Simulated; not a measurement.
The cost of calculations on Hf7WO16

The system is a supercell of composition Hf7WO16. A run at the HSE06 level (24 atoms, 1×1×1 shifted k mesh) took 31 s, on 8 threads of an Intel Xeon 6975P-C (Granite Rapids), building on an earlier run. Every run below took under a minute.

Cell: 24 atoms, edges of 7.192, 7.352 and 7.330 Å, angles of 58.7°, 60.8° and 60.5°, 11.41 Å³ per atom. Single points with forces, computed with an electronic-structure code. Settings: a 1×1×1 shifted k mesh; spin-polarised; total moment held. Each run used 8 threads of an Intel Xeon 6975P-C (Granite Rapids).

Method  Basis                         Gap (eV)  Largest force (eV/Å)  Net moment (μB)  Wall time  Notes
PBE     PAW (an earlier set), 550 eV  1.32      0.025                 2.00             3.4 s
r²SCAN  PAW (an earlier set), 500 eV  2.00      0.161                 2.00             5.7 s
HSE06   PAW (an earlier set), 420 eV  3.13      0.208                 2.00             31 s       started from an earlier run; also populations, field gradients and analysis of states

No ratio to PBE is drawn for r²SCAN or HSE06, since the runs differ in settings.

The HSE06 run was launched with:
    dft run input.yaml --threads 8 --pin off --max-ram 18841MiB --backend cpu --events-out ev --progress --plain --runs-dir out

Each time is the wall time of a single run on a host shared with other jobs, which makes it rough. The program was a development build of December 2026, and later builds may differ in speed. With spin, its times can include a search for a lower state. Gaps lie between the cell's highest filled and lowest empty level on the k mesh. The 1×1×1 mesh is coarse, and a denser one would cost more. The results hold for the settings shown, and need not be converged.
